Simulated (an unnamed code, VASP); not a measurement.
# SnS at 7 levels of theory: results, times and hardware

The system is a crystal of composition SnS. A run at the G₀W₀@PBE level (2 atoms, 3×3×3 k mesh) needed 6.6 min in VASP, with 1 MPI rank on an AMD EPYC 7571.

Cell: 2 atoms, space group Cmmm, edges of 3.583, 3.583 and 3.614 Å, angles of 90°, 90° and 100.7°, 22.79 Å³ per atom. Single points, computed with VASP 6.6.1. Settings: no spin polarisation.

| Method | Basis | k mesh | Gap (eV) | Pressure (GPa) | Wall time | Hardware | Notes |
| --- | --- | --- | --- | --- | --- | --- | --- |
| PBE | PAW (S, Sn_d), 520 eV | 8×8×7 | none | 0.3 | 43 s | 1 MPI rank, Intel Xeon Platinum 8488C (Sapphire Rapids) | also forces and stress |
| HF | PAW (S, Sn_d), 400 eV | 4×4×4 | none | 4.7 | 15 min | 1 MPI rank, AMD EPYC 7R13 (Zen 3) | also forces and stress |
| B3LYP | PAW (S, Sn_d), 520 eV | 4×4×4 | none | 2.8 | 32 min | 1 MPI rank, Intel Xeon Platinum 8259CL (Cascade Lake) | PRECFOCK = Fast; also forces, stress and bands on a path |
| HSE06 | PAW (S, Sn_d), 400 eV | 4×4×4 | none | −1.7 | 8.5 min | 1 MPI rank, Intel Xeon Platinum 8375C (Ice Lake) | also forces, stress and fields on a grid |
| G₀W₀@PBE | PAW (S_GW, Sn_d_GW), 450 eV | 3×3×3 | 1.47 | – | 6.6 min | 1 MPI rank, AMD EPYC 7571 | 260 bands; screening to 120 eV; PRECFOCK = Fast |

No ratio to PBE is drawn for B3LYP, HSE06 or G₀W₀@PBE, since the runs differ in hardware and settings. The 1.47 eV of G₀W₀@PBE is a quasiparticle gap; its starting point has 1.14 eV. The times of HF, B3LYP and HSE06 include a first step with PBE, which took 8.0 s, 11 s and 5.0 s. Of the 6.6 min for G₀W₀@PBE, the GW step itself took 5.3 min. A busy host probably lengthened the run of HF.

The cell is the same as above. Single points with forces and stress, computed with the unnamed code. Settings: no spin polarisation.

| Method | Basis | k mesh | Gap (eV) | Pressure (GPa) | Hardware | Notes |
| --- | --- | --- | --- | --- | --- | --- |
| PBE | PAW, 420 eV | 8×8×7 | none | 0.3 | 1 thread, Intel Xeon at 2.3 GHz |  |
| r²SCAN | PAW, 500 eV | 8×8×7 | none | −0.4 | 2 threads, Arm Neoverse V2 | also bands on a path |
| HF | PAW, 420 eV | 4×4×4 | none | 6.5 | 1 × NVIDIA H100 + 2 threads, AMD EPYC 7R13 (Zen 3) |  |
| B3LYP | PAW, 420 eV | 4×4×4 | none | 3.1 | 2 threads, Arm Neoverse V1 |  |

No ratio to PBE is drawn for r²SCAN or B3LYP, since the runs differ in hardware and settings.

The starting cell is the same as above. Relaxations of cell and atoms, run with the unnamed code. Settings: plane waves to 420 eV with PAW; no spin polarisation.

| Method | k mesh | Relaxed volume (Å³/atom) | Gap (eV) | Hardware |
| --- | --- | --- | --- | --- |
| PBEsol | 8×8×7 | 21.03 | none | 2 threads, Arm Neoverse V2 |
| HSE06 | 4×4×4 | 22.45 | none | 1 × NVIDIA H100 + 2 threads, AMD EPYC 7R13 (Zen 3) |

Each step of the G₀W₀@PBE run was launched with `mpirun -np 1 vasp_std > vasp.out`.

Each time is the wall time of a single run on a host shared with other jobs, which makes it rough. The unnamed code was a development build of December 2026. Gaps are read on the k mesh, which can miss the band edges. The results hold for the settings shown, and need not be converged.
